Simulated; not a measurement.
# C2H5NSSi at 8 levels of theory: results, times and hardware

C2H5NSSi (SMILES C[SiH2]SC#N) has 10 atoms, and is taken here as neutral and with spin multiplicity 1. A run at the CCSD(T)/def2-TZVPP level (247 basis functions) needed 89 s, on 4 threads of an Arm Neoverse V2. Every run below took under five minutes.

Neighbour distances include: Si–S 2.18 Å, C–S 1.68 Å, Si–C 1.85 Å, C–N 1.16 Å. Single points, computed with an electronic-structure code. Hardware for each run: 4 threads of an Arm Neoverse V2.

| Method | Basis | Energy (hartree) | Correlation energy (hartree) | HOMO–LUMO gap (eV) | Dipole (D) | Wall time | Notes |
| --- | --- | --- | --- | --- | --- | --- | --- |
| PBE-D4 | def2-TZVPP (247 functions) | −821.26186 | – | 5.22 | 3.96 | 2.0 s | also forces |
| r²SCAN-D4 | def2-TZVPP (247 functions) | −821.61449 | – | 5.75 | 4.05 | 3.9 s | also forces |
| PBE0-D4 | def2-TZVPP (247 functions) | −821.32781 | – | 7.36 | – | 2.4 s |  |
| ωB97M-V | def2-TZVPP (247 functions) | −821.64758 | – | 11.39 | 4.02 | 9.0 s | also forces |
| ωB97X-V | def2-TZVPP (247 functions) | −821.59596 | – | 11.79 | – | 6.5 s |  |
| B2PLYP | def2-TZVPP (247 functions) | −821.38722 | – | – | – | 4.3 s | 13 frozen orbitals |
| MP2 | def2-QZVPP (461 functions) | −820.54998 | −0.87053 | – | – | 17 s | 13 frozen orbitals |
| CCSD(T) | def2-TZVPP (247 functions) | −820.54837 | −0.89450 | – | – | 89 s | 13 frozen orbitals |

On like hardware and at like settings, r²SCAN-D4/def2-TZVPP took about 1.9 times as long as PBE-D4/def2-TZVPP, and ωB97M-V/def2-TZVPP about 4.4 times. No ratio to PBE-D4/def2-TZVPP is drawn for the other higher levels, since the runs differ in settings.

The CCSD(T)/def2-TZVPP run was launched with `dft run in.yaml --threads 4 --pin off --events-out ev --progress --plain --max-ram 10444MiB`.

Times are wall-clock times, each measured once on a shared host, where other jobs can slow it. The program was a development build of December 2026, and later builds may differ in speed. Unless noted, its times include a search for a lower state from other starts. The results hold for the settings shown, and need not be converged.
